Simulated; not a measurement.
# The cost of calculations on C4H2F8

C4H2F8 has 14 atoms, and is taken here with a charge of −1 and with spin multiplicity 2. A run at the MP2/aug-cc-pVDZ level (294 basis functions) finished in 24 s, on one NVIDIA H100 GPU and 4 threads of an AMD EPYC 7R13 (Zen 3).

Neighbour distances: C–F 1.32 to 1.36 Å, C–C 1.54 Å, C–H 1.09 Å. Single points, computed with an electronic-structure code. Settings: unrestricted. Each one ran with one NVIDIA H100 GPU and 4 threads of an AMD EPYC 7R13 (Zen 3).
- r²SCANh (cc-pVTZ-DK, 388 functions): 12 s; energy −952.95078 hartree
- MP2 (aug-cc-pVDZ, 294 functions; 12 frozen orbitals; also forces): 24 s; energy −950.38998 hartree, correlation energy −2.16474 hartree

No ratio is drawn from the two times, since the runs differ in settings.

The MP2/aug-cc-pVDZ run was launched with `dft run in.yaml --threads 4 --pin off --events-out ev --progress --plain --max-ram 46080MiB --backend cuda --devices 0, --max-vram 37GiB`.

Times are wall-clock times, each measured once on a host shared with other jobs, which makes it rough. Other jobs may have used the GPU too. The times of the program are those of a development build of December 2026. Unless noted, its times include a search for a lower state from other starts. The results hold for the settings shown, and need not be converged.
